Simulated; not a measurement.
C2H2BBe at 2 levels of theory: results, times and hardware

C2H2BBe (SMILES [BeH][C]#C[BH+]) has 6 atoms, and is taken here with a charge of +1 and with spin multiplicity 3, which need not be its ground state. A run at the PBE0/def2-TZVPD level (151 basis functions) needed 75 s, on 1 thread of an Intel Xeon at 2.5 GHz (Skylake/Cascade Lake). Every run below took under five minutes.

Neighbour distances include: C–C 1.23 Å, B–C 1.41 Å, Be–C 1.73 Å, B–H 1.17 Å. Single point, run with an electronic-structure code. Settings: def2-TZVPD (151 functions); unrestricted. PBE0 took 75 s on 1 thread of an Intel Xeon at 2.5 GHz (Skylake/Cascade Lake). Result: energy −116.34937 hartree.

Another geometry was used too. Neighbour distances include: C–C 1.24 Å, B–C 1.41 Å, Be–C 1.74 Å, B–H 1.15 Å. Single point, run with an electronic-structure code. Settings: def2-SVP (61 functions); unrestricted; no search from other starts. r²SCAN-D4 took 33 s on 1 thread of an Intel Xeon at 2.5 GHz (Skylake/Cascade Lake). Result: energy −116.31096 hartree.

The PBE0/def2-TZVPD run was launched with:
    dft run input.yaml --threads 1 --pin off --max-ram 2610MiB --events-out events.jsonl --progress --plain --runs-dir runs

Times are wall-clock times, each measured once on a host shared with other jobs, which makes it rough. The times of the program are those of a development build of December 2026. Unless noted, its times include a search for a lower state from other starts. The results hold for the settings shown, and need not be converged.
